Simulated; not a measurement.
# Ru2Cl6: results and run times by method

Ru2Cl6 has 8 atoms, and is taken here as neutral and with spin multiplicity 3, which need not be its ground state. A run at the MP2/def2-TZVP level (302 basis functions) finished in 52 s, on 4 threads of an Intel Xeon 6975P-C (Granite Rapids), building on an earlier run. Every run below took under five minutes.

Neighbour distances: Ru–Ru 2.22 Å, Ru–Cl 2.23 to 2.48 Å. Single points, run with an electronic-structure code. Settings: unrestricted; no search from other starts. Each run used 4 threads of an Intel Xeon 6975P-C (Granite Rapids).

| Method | Basis | Energy (hartree) | Correlation energy (hartree) | Wall time | Notes |
| --- | --- | --- | --- | --- | --- |
| PBE-D4 | def2-TZVP (302 functions) | −2950.30875 | – | 19 s | core potential; started from an earlier run |
| revPBE-D4 | def2-TZVP (302 functions) | −2951.00306 | – | 19 s | core potential; started from an earlier run |
| r²SCAN-D4 | def2-TZVP (302 functions) | −2951.25424 | – | 50 s | core potential; started from an earlier run |
| HF | STO-3G (108 functions) | −11523.31019 | – | 11 s |  |
| PBE0-D4 | def2-TZVP (302 functions) | −2950.36617 | – | 2.1 min | core potential; started from an earlier run |
| MP2 | def2-TZVP (302 functions) | −2947.50164 | −2.09837 | 52 s | 30 frozen orbitals; core potential; started from an earlier run |

No ratio to PBE-D4/def2-TZVP is drawn for r²SCAN-D4/def2-TZVP, PBE0-D4/def2-TZVP or MP2/def2-TZVP, because of a start from an earlier run. ⟨S²⟩ of the unrestricted determinant reaches 4.11, against 2.00 for a pure spin state.

The MP2/def2-TZVP run was launched with `dft run in.yaml --threads 4 --pin off --events-out ev --progress --plain --max-ram 6963MiB`.

Each time is the wall time of a single run on a shared host, where other jobs can slow it. The program was a development build of December 2026, and later builds may differ in speed. Results belong to these settings; their convergence is not shown here.
